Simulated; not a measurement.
# What PBE and RPA@PBE cost for Zn6H22Te6

Zn6H22Te6 has 34 atoms, and is taken here as neutral and with spin multiplicity 1. A run at the RPA@PBE/def2-SVP level (452 basis functions) took 12 s, on one NVIDIA H100 GPU and 2 threads of an AMD EPYC 7R13 (Zen 3), building on an earlier run.

Neighbour distances include: Zn–Te 2.59 to 3.10 Å, Zn–Zn 2.78 to 2.88 Å, Te–H 1.68 to 2.09 Å, Zn–H 1.55 to 1.78 Å. No bond of normal length joins Zn6H18Te6, H2 and H2, which come within 2.25 Å. Single points, computed with an electronic-structure code. Settings: no search from other starts. Hardware for each run: one NVIDIA H100 GPU and 2 threads of an AMD EPYC 7R13 (Zen 3).
- PBE-D4 (def2-SVP, 452 functions; density fitting; core potential; started from an earlier run): 3.7 s; energy −12294.37631 hartree, HOMO–LUMO gap 3.22 eV
- r²SCAN-D4 (def2-TZVP, 720 functions; density fitting; core potential; started from an earlier run): 10 s; energy −12298.25120 hartree, HOMO–LUMO gap 3.53 eV
- HF (STO-3G, 292 functions): 11 s; energy −49838.32236 hartree, HOMO–LUMO gap 4.86 eV
- PBE0-D4 (def2-TZVP, 720 functions; density fitting; core potential): 9.5 s; energy −12296.27851 hartree, HOMO–LUMO gap 4.78 eV
- MP2 (def2-SVP, 452 functions; 78 frozen orbitals; core potential; started from an earlier run): 8.5 s; energy −12282.71008 hartree, correlation energy −2.82427 hartree
- RPA@PBE (def2-SVP, 452 functions; 78 frozen orbitals; core potential; started from an earlier run): 12 s; energy −12283.75906 hartree, correlation energy −4.11648 hartree

No ratio to PBE-D4/def2-SVP is drawn for the higher levels, since the runs differ in settings.

The RPA@PBE/def2-SVP run was launched with `dft run in.yaml --threads 2 --pin off --events-out ev --progress --plain --max-ram 32768MiB --backend cuda --devices 0, --max-vram 18GiB`.

Times are wall-clock times, each measured once on a shared host, where other jobs can slow it. Other jobs may have used the GPU too. The program was a development build of December 2026, and later builds may differ in speed. The results hold for the settings shown, and need not be converged.
